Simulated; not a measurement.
# C3H9In at 4 levels of theory: results, times and hardware

C3H9In (SMILES C[CH2][InH][CH3]) has 13 atoms, and is taken here as neutral and with spin multiplicity 1. A run at the CCSD(T)/def2-SVP level (113 basis functions) needed 16 s, on 2 threads of an Arm Neoverse V1. Every run below took under a minute.

Neighbour distances: In–C 2.19 to 2.20 Å, C–C 1.53 Å, In–H 1.75 Å, C–H 1.10 to 1.11 Å. Single points, run with an electronic-structure code. Settings: core potential. Hardware for each run: 2 threads of an Arm Neoverse V1.
- PBE0 (def2-TZVPD, 248 functions; also forces): 11 s; energy −309.73004 hartree, HOMO–LUMO gap 5.55 eV, dipole 0.56 D
- MP2 (def2-TZVPP, 269 functions; 7 frozen orbitals): 7.8 s; energy −308.90108 hartree, correlation energy −0.83782 hartree
- CCSD(T) (def2-SVP, 113 functions; 7 frozen orbitals): 16 s; energy −308.53840 hartree, correlation energy −0.61252 hartree

No ratio to PBE0/def2-TZVPD is drawn for MP2/def2-TZVPP or CCSD(T)/def2-SVP, since the runs differ in settings.

Another geometry was used too. Neighbour distances: In–C 2.24 to 2.26 Å, C–C 1.52 Å, In–H 1.78 Å, C–H 1.09 Å. Single point, run with an electronic-structure code. Settings: def2-SVP (113 functions); no search from other starts; core potential. r²SCAN-D4 took 2.4 s on 2 threads of an Arm Neoverse V1. Result: energy −309.72786 hartree.

The CCSD(T)/def2-SVP run was launched with `dft run input.yaml --threads 2 --pin off --max-ram 4350MiB --events-out events.jsonl --progress --plain --runs-dir runs`.

Each time is the wall time of a single run on a shared host, where other jobs can slow it. The times of the program are those of a development build of December 2026. Unless noted, its times include a search for a lower state from other starts. Results belong to these settings; their convergence is not shown here.
